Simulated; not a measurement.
How long does r²SCAN take for ZnF2?

The system is a crystal of composition ZnF2. A relaxation of cell and atoms at the r²SCAN level (9 atoms, 3×3×6 k mesh) finished in 1.9 min, on 1 thread of a virtual AMD Turin (Zen 5). Every run below took under five minutes.

Starting cell: 9 atoms, space group P-62m, edges of 5.759, 5.759 and 3.368 Å, angles of 90°, 90° and 120°, 10.75 Å³ per atom. Relaxations of cell and atoms, run with an electronic-structure code. Settings: a 3×3×6 k mesh; no spin polarisation.

Method  Basis        Relaxed volume (Å³/atom)  Gap (eV)  Wall time  Hardware
PBE     PAW, 420 eV  11.31                     3.20      85 s       1 thread, Intel Xeon at 2.7 GHz
r²SCAN  PAW, 500 eV  9.90                      4.31      1.9 min    1 thread, virtual AMD Turin (Zen 5)

No cost ratio is given, since the runs differ in hardware and settings.

The r²SCAN run was launched with:
    dft run input.yaml --threads 1 --pin off --max-ram 3072MiB --backend cpu --events-out ev --progress --plain --runs-dir out

Times are wall-clock times, each measured once on a shared host, where other jobs can slow it. The program was a development build of December 2026, and later builds may differ in speed. Gaps are read on the k mesh, which can miss the band edges. Results belong to these settings; their convergence is not shown here.
